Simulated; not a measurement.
CH5ClOSSi: results and run times by method

CH5ClOSSi (SMILES OC[SiH](S)Cl) has 10 atoms, and is taken here as neutral and with spin multiplicity 1. A run at the CCSD(T)/def2-TZVPP level (258 basis functions) took 3.2 min, on 4 threads of an Arm Neoverse V1. Every run below took under five minutes.

Neighbour distances include: Si–Cl 2.06 Å, Si–S 2.12 Å, Si–C 1.88 Å, C–O 1.42 Å. Single points, computed with an electronic-structure code. Hardware for each run: 4 threads of an Arm Neoverse V1.

Method     Basis                       Energy (hartree)  Correlation energy (hartree)  HOMO–LUMO gap (eV)  Dipole (D)  Wall time  Notes
PBE-D4     def2-TZVPP (258 functions)  −1263.75179       –                             5.56                3.11        2.9 s      also forces
r²SCAN-D4  def2-TZVPP (258 functions)  −1264.24551       –                             6.30                3.18        6.0 s      also forces
PBE0-D4    def2-TZVPP (258 functions)  −1263.85611       –                             7.70                –           5.5 s
ωB97M-V    def2-TZVPP (258 functions)  −1264.27833       –                             11.57               3.14        15 s       also forces
ωB97X-V    def2-TZVPP (258 functions)  −1264.17773       –                             12.11               –           9.5 s
B2PLYP     def2-TZVPP (258 functions)  −1263.92237       –                             –                   –           6.5 s      17 frozen orbitals
MP2        def2-QZVPP (474 functions)  −1262.78495       −0.97688                      –                   –           25 s       17 frozen orbitals
CCSD(T)    def2-TZVPP (258 functions)  −1262.76495       −0.99532                      –                   –           3.2 min    17 frozen orbitals

On like hardware and at like settings, r²SCAN-D4/def2-TZVPP took about 2.1 times as long as PBE-D4/def2-TZVPP, and ωB97M-V/def2-TZVPP about 5.0 times. No ratio to PBE-D4/def2-TZVPP is drawn for the other higher levels, since the runs differ in settings.

The CCSD(T)/def2-TZVPP run was launched with:
    dft run in.yaml --threads 4 --pin off --events-out ev --progress --plain --max-ram 10444MiB

Times are wall-clock times, each measured once on a host shared with other jobs, which makes it rough. The times of the program are those of a development build of December 2026. Unless noted, its times include a search for a lower state from other starts. The results hold for the settings shown, and need not be converged.
